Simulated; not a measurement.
The cost of calculations on CH2OSi2

CH2OSi2 has 6 atoms, and is taken here as neutral and with spin multiplicity 1. A run at the CCSD(T)/def2-TZVP level (148 basis functions) took 15 s, on 1 thread of an Intel Xeon 6975P-C (Granite Rapids).

Neighbour distances: Si–O 1.54 to 1.79 Å, Si–C 1.78 Å, C–H 1.08 Å. Single points, run with an electronic-structure code. Each one ran with 1 thread of an Intel Xeon 6975P-C (Granite Rapids).

Method     Basis                    Energy (hartree)  Wall time  Notes
r²SCAN-D4  def2-SVP (74 functions)  −693.06317        0.89 s     no search from other starts
HF         STO-3G (30 functions)    −683.47314        0.12 s

No cost ratio is given, since the runs differ in settings.

Another geometry was used too. Neighbour distances: Si–O 1.55 to 1.90 Å, Si–C 1.75 Å, C–H 1.09 Å. Single point, run with an electronic-structure code. Settings: def2-TZVP (148 functions). CCSD(T) (12 frozen orbitals) took 15 s on 1 thread of an Intel Xeon 6975P-C (Granite Rapids). Result: energy −692.40623 hartree, correlation energy −0.65398 hartree.

The CCSD(T)/def2-TZVP run was launched with:
    dft run input.yaml --threads 1 --pin off --max-ram 2610MiB --events-out events.jsonl --progress --plain --runs-dir runs

Each time is the wall time of a single run on a host shared with other jobs, which makes it rough. The times of the program are those of a development build of December 2026. Unless noted, its times include a search for a lower state from other starts. Results belong to these settings; their convergence is not shown here.
